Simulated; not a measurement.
# What PBE and CCSD(T) cost for AlBSiH5

AlBSiH5 (SMILES [BH][AlH][SiH3]) has 8 atoms, and is taken here as neutral and with spin multiplicity 2. A run at the CCSD(T)/def2-TZVPP level (185 basis functions) finished in 7.1 min, on 2 threads of an Arm Neoverse V2.

Neighbour distances include: Al–Si 2.46 Å, Al–B 2.03 Å, Si–H 1.49 Å, Al–H 1.59 Å. Single points, run with an electronic-structure code. Settings: def2-TZVPP (185 functions); unrestricted. Each run used 2 threads of an Arm Neoverse V2.

| Method | Energy (hartree) | Correlation energy (hartree) | Wall time | Notes |
| --- | --- | --- | --- | --- |
| PBE-D4 | −559.34400 | – | 4.9 s |  |
| r²SCAN-D4 | −559.60765 | – | 11 s |  |
| B3LYP-D4 | −559.74611 | – | 4.9 s |  |
| PBE0-D4 | −559.40705 | – | 5.5 s |  |
| ωB97M-V | −559.60777 | – | 32 s |  |
| CCSD(T) | −558.71942 | −0.34476 | 7.1 min | 11 frozen orbitals |

No ratio to PBE-D4 is drawn for the higher levels, because of different settings or searches for a lower state.

Neighbour distances at the start include: Al–Si 2.44 Å, Al–B 2.02 Å, Si–H 1.48 to 1.49 Å, Al–H 1.59 Å. Geometry optimisations, computed with an electronic-structure code. Settings: unrestricted.

| Method | Basis | Energy (hartree) | Dipole (D) | Wall time | Hardware |
| --- | --- | --- | --- | --- | --- |
| PBE | def2-SVP (75 functions) | −559.12153 | 0.96 | 26 s | 2 threads, Arm Neoverse V1 |
| r²SCAN-D4 | def2-SVP (75 functions) | −559.39356 | 1.02 | 66 s | 2 threads, Arm Neoverse V1 |
| PBE0-D4 | def2-TZVP (135 functions) | −559.40615 | 1.03 | 73 s | 2 threads, Arm Neoverse V2 |

No ratio to PBE/def2-SVP is drawn for r²SCAN-D4/def2-SVP or PBE0-D4/def2-TZVP, since the runs differ in hardware or settings.

The CCSD(T)/def2-TZVPP run was launched with `dft run in.yaml --threads 2 --pin off --events-out ev --progress --plain --max-ram 4352MiB`.

Times are wall-clock times, each measured once on a host shared with other jobs, which makes it rough. The times of the program are those of a development build of December 2026. Unless noted, its times include a search for a lower state from other starts. Results belong to these settings; their convergence is not shown here.
